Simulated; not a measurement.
The cost of calculations on Ti36H

The system is a supercell of composition Ti36H. A run at the r²SCAN level (37 atoms, 2×2×2 k mesh) finished in 12 s, on one NVIDIA H100 GPU and 2 threads of an AMD EPYC 7R13 (Zen 3). Every run below took under a minute.

Cell: 37 atoms, edges of 8.818, 8.818 and 9.297 Å, angles of 90°, 90° and 120°, 16.92 Å³ per atom. Single points with forces, run with an electronic-structure code. Settings: a 2×2×2 k mesh; no spin polarisation. Hardware for each run: one NVIDIA H100 GPU and 2 threads of an AMD EPYC 7R13 (Zen 3).

Method  Basis                         Gap (eV)  Largest force (eV/Å)  Wall time
LDA     PAW (an earlier set), 420 eV  none      0.038                 4.2 s
PBEsol  PAW (an earlier set), 420 eV  none      0.022                 5.2 s
r²SCAN  PAW (an earlier set), 500 eV  none      0.143                 12 s

No ratio to LDA is drawn for r²SCAN, since the runs differ in settings.

Each time is the wall time of a single run on a host shared with other jobs, which makes it rough. Other jobs may have used the GPU too. The program was a development build of December 2026, and later builds may differ in speed. Results belong to these settings; their convergence is not shown here.
